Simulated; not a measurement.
# Timings for CH7BGaGeLi: HF and r²SCAN

CH7BGaGeLi has 12 atoms, and is taken here as neutral and with spin multiplicity 1. A run at the r²SCAN-D4/def2-SVP level (136 basis functions) finished in 10 s, on 2 threads of an AMD EPYC (Zen 3).

Neighbour distances include: Ge–C 2.03 Å, B–Ge 2.52 Å, Ga–B 2.55 Å, Li–Ge 2.63 Å. Single points, computed with an electronic-structure code. Each one ran with 2 threads of an AMD EPYC (Zen 3).
- r²SCAN-D4 (def2-SVP, 136 functions; no search from other starts): 10 s; energy −4075.83396 hartree
- HF (STO-3G, 58 functions): 16 s; energy −4025.63533 hartree

No ratio is drawn from the two times, since the runs differ in settings.

The r²SCAN-D4/def2-SVP run was launched with `dft run input.yaml --threads 2 --pin off --max-ram 4350MiB --events-out events.jsonl --progress --plain --runs-dir runs`.

Each time is the wall time of a single run on a host shared with other jobs, which makes it rough. The program was a development build of December 2026, and later builds may differ in speed. Unless noted, its times include a search for a lower state from other starts. Results belong to these settings; their convergence is not shown here.
